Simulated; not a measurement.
LuAg3Te3: results and run times by method

The system is a crystal of composition LuAg3Te3. A run at the r²SCAN level (7 atoms, 6×6×6 k mesh) needed 64 s, on 1 thread of an Arm Neoverse V1. Every run below took under five minutes.

Cell: 7 atoms, space group Pm-3m, edges of 5.980 Å, angles of 90°, 30.55 Å³ per atom. Single points with forces and stress, computed with an electronic-structure code. Settings: no spin polarisation. Hardware for each run: 1 thread of an Arm Neoverse V1.

Method  Basis        k mesh  Gap (eV)  Pressure (GPa)  Wall time
PBE     PAW, 420 eV  4×4×4   none      −0.3            15 s
r²SCAN  PAW, 500 eV  6×6×6   none      −0.7            64 s

No ratio is drawn from the two times, since the runs differ in settings.

The r²SCAN run was launched with:
    dft run input.yaml --threads 1 --pin off --max-ram 2560MiB --backend cpu --events-out ev --progress --plain --runs-dir out

Each time is the wall time of a single run on a shared host, where other jobs can slow it. The program was a development build of December 2026, and later builds may differ in speed. The results hold for the settings shown, and need not be converged.
